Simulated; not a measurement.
# The cost of calculations on PbCl2

The system is a crystal of composition PbCl2. A run at the HSE06 level (3 atoms, 6×6×6 k mesh) needed 87 s, on 2 threads of an Arm Neoverse V2. Every run below took under five minutes.

Cell: 3 atoms, space group I4/mmm, edges of 7.283 Å, angles of 150.7°, 150.7° and 42°, 30.86 Å³ per atom. Single points with forces, stress, populations and fields on a grid, computed with an electronic-structure code. Settings: no spin polarisation. Each one ran with 2 threads of an Arm Neoverse V2.

| Method | Basis | k mesh | Gap (eV) | Pressure (GPa) | Largest force (eV/Å) | Wall time | Notes |
| --- | --- | --- | --- | --- | --- | --- | --- |
| PBE | PAW, 420 eV | 14×14×14 | 3.09 | 0.0 | 0.000 | 48 s | also bands on a path, DOS and Bader charges |
| r²SCAN | PAW, 500 eV | 14×14×14 | 3.55 | −1.0 | 0.067 | 36 s |  |
| HSE06 | PAW, 420 eV | 6×6×6 | 4.08 | −0.8 | 0.155 | 87 s |  |

No ratio to PBE is drawn for r²SCAN or HSE06, since the runs differ in settings.

The HSE06 run was launched with `dft run input.yaml --threads 2 --pin off --max-ram 2662MiB --backend cpu --events-out ev --progress --plain --runs-dir out`.

Times are wall-clock times, each measured once on a shared host, where other jobs can slow it. The times of the program are those of a development build of December 2026. Gaps are read on the k mesh, which can miss the band edges. Results belong to these settings; their convergence is not shown here.
